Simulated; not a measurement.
# How long does PBE0 take for C2H8BSi?

C2H8BSi (SMILES C[B+]C[SiH3]) has 12 atoms, and is taken here with a charge of +1 and with spin multiplicity 3, which need not be its ground state. A run at the PBE0/def2-TZVPD level (226 basis functions) needed 34 s, on 2 threads of an Arm Neoverse V2. Every run below took under a minute.

Neighbour distances: Si–C 1.97 Å, B–C 1.46 to 1.48 Å, Si–H 1.48 Å, C–H 1.11 Å. Single point, computed with an electronic-structure code. Settings: def2-TZVPD (226 functions); unrestricted. PBE0 took 34 s on 2 threads of an Arm Neoverse V2. Result: energy −394.64951 hartree.

Another geometry was used too. Neighbour distances: Si–C 2.03 Å, B–C 1.44 to 1.49 Å, Si–H 1.46 Å, C–H 1.09 Å. Single point, computed with an electronic-structure code. Settings: def2-SVP (100 functions); unrestricted; no search from other starts. r²SCAN-D4 took 5.7 s on 2 threads of an Arm Neoverse V2. Result: energy −394.60757 hartree.

The PBE0/def2-TZVPD run was launched with `dft run input.yaml --threads 2 --pin off --max-ram 4350MiB --events-out events.jsonl --progress --plain --runs-dir runs`.

Each time is the wall time of a single run on a shared host, where other jobs can slow it. The program was a development build of December 2026, and later builds may differ in speed. Unless noted, its times include a search for a lower state from other starts. The results hold for the settings shown, and need not be converged.
